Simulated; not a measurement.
# What HF and r²SCAN cost for CBrGeLi

CBrGeLi (SMILES [Li][C]#[Ge][Br]) has 4 atoms, and is taken here as neutral and with spin multiplicity 1. A run at the r²SCAN-D4/def2-SVP level (87 basis functions) took 8.2 s, on 1 thread of an AMD EPYC (Zen 3).

Neighbour distances: Ge–Br 2.38 Å, Ge–C 1.78 Å, Li–C 1.89 Å. Single points, computed with an electronic-structure code. Each one ran with 1 thread of an AMD EPYC (Zen 3).

| Method | Basis | Energy (hartree) | Wall time | Notes |
| --- | --- | --- | --- | --- |
| r²SCAN-D4 | def2-SVP (87 functions) | −4696.05142 | 8.2 s | no search from other starts |
| HF | STO-3G (46 functions) | −4641.04273 | 1.9 s |  |

No ratio is drawn from the two times, since the runs differ in settings. A busy host probably lengthened the run of r²SCAN-D4/def2-SVP.

The r²SCAN-D4/def2-SVP run was launched with `dft run input.yaml --threads 1 --pin off --max-ram 2610MiB --events-out events.jsonl --progress --plain --runs-dir runs`.

Times are wall-clock times, each measured once on a shared host, where other jobs can slow it. The program was a development build of December 2026, and later builds may differ in speed. Unless noted, its times include a search for a lower state from other starts. The results hold for the settings shown, and need not be converged.
